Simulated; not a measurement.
# What PBE and PBE0 cost for AsTe3

AsTe3 has 4 atoms, and is taken here with a charge of −1 and with spin multiplicity 1. A run at the PBE0-D4/def2-TZVPD level (231 basis functions) finished in 6.0 s, on 4 threads of an Intel Xeon Platinum 8259CL (Cascade Lake).

Neighbour distances: Te–Te 2.73 Å, As–Te 2.51 to 2.72 Å. Single points, run with an electronic-structure code. Settings: def2-TZVPD (231 functions); no search from other starts; core potential. Each run used 4 threads of an Intel Xeon Platinum 8259CL (Cascade Lake).

| Method | Energy (hartree) | HOMO–LUMO gap (eV) | Wall time | Notes |
| --- | --- | --- | --- | --- |
| PBE-D4 | −3039.79917 | 1.03 | 2.7 s | started from an earlier run |
| r²SCAN-D4 | −3040.44145 | 1.23 | 5.5 s | started from an earlier run |
| PBE0-D4 | −3039.90462 | 2.48 | 6.0 s |  |

No ratio to PBE-D4 is drawn for r²SCAN-D4 or PBE0-D4, because of different settings or a start from an earlier run.

The PBE0-D4 run was launched with `dft run in.yaml --threads 4 --pin off --events-out ev --progress --plain --max-ram 4787MiB`.

Times are wall-clock times, each measured once on a shared host, where other jobs can slow it. The times of the program are those of a development build of December 2026. The results hold for the settings shown, and need not be converged.
